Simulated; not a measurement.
# C2H11NOSi3 at 3 levels of theory: results, times and hardware

C2H11NOSi3 (SMILES [SiH3]N1C[SiH2]O[SiH2]C1) has 18 atoms, and is taken here as neutral and with spin multiplicity 1. A run at the CCSD(T)/def2-SVP level (165 basis functions) took 52 s, on 4 threads of an Arm Neoverse V1.

Neighbour distances include: Si–O 1.67 Å, Si–N 1.74 Å, Si–C 1.90 Å, C–N 1.47 Å. Single points, run with an electronic-structure code. Each one ran with 4 threads of an Arm Neoverse V1.

| Method | Basis | Energy (hartree) | Correlation energy (hartree) | Wall time | Notes |
| --- | --- | --- | --- | --- | --- |
| MP2 | def2-TZVPP (404 functions) | −1079.62277 | −1.15327 | 19 s | 19 frozen orbitals |
| CCSD(T) | def2-SVP (165 functions) | −1078.94173 | −1.03461 | 52 s | 19 frozen orbitals |

No ratio is drawn from the two times, since the runs differ in settings.

Another geometry was used too. Neighbour distances include: Si–O 1.63 Å, Si–N 1.71 Å, Si–C 1.91 Å, C–N 1.45 Å. Single point, run with an electronic-structure code. Settings: def2-SVP (165 functions); no search from other starts. r²SCAN-D4 took 3.3 s on 4 threads of an Arm Neoverse V1. Result: energy −1080.72790 hartree.

The CCSD(T)/def2-SVP run was launched with `dft run input.yaml --threads 4 --pin off --max-ram 7830MiB --events-out events.jsonl --progress --plain --runs-dir runs`.

Each time is the wall time of a single run on a host shared with other jobs, which makes it rough. The times of the program are those of a development build of December 2026. Unless noted, its times include a search for a lower state from other starts. Results belong to these settings; their convergence is not shown here.
